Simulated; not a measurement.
# The cost of calculations on GaNHSeCl

GaNHSeCl (SMILES [Cl][Ga+][N-][SeH]) has 5 atoms, and is taken here as neutral and with spin multiplicity 3, which need not be its ground state. A run at the r²SCAN-D4/def2-SVP level (101 basis functions) took 2.4 s, on 1 thread of an AMD EPYC 9R45 (Zen 5). Every run below took under a minute.

Neighbour distances: Ga–Cl 2.18 Å, N–Se 1.71 Å, Ga–N 2.02 Å, Se–H 1.50 Å. Single points, computed with an electronic-structure code. Settings: unrestricted. Each one ran with 1 thread of an AMD EPYC 9R45 (Zen 5).
- r²SCAN-D4 (def2-SVP, 101 functions; no search from other starts): 2.4 s; energy −4841.13954 hartree
- HF (STO-3G, 51 functions): 12 s; energy −4783.41953 hartree

No ratio is drawn from the two times, since the runs differ in settings. ⟨S²⟩ of the unrestricted determinant reaches 2.29, against 2.00 for a pure spin state.

The r²SCAN-D4/def2-SVP run was launched with `dft run input.yaml --threads 1 --pin off --max-ram 2610MiB --events-out events.jsonl --progress --plain --runs-dir runs`.

Each time is the wall time of a single run on a host shared with other jobs, which makes it rough. The times of the program are those of a development build of December 2026. Unless noted, its times include a search for a lower state from other starts. Results belong to these settings; their convergence is not shown here.
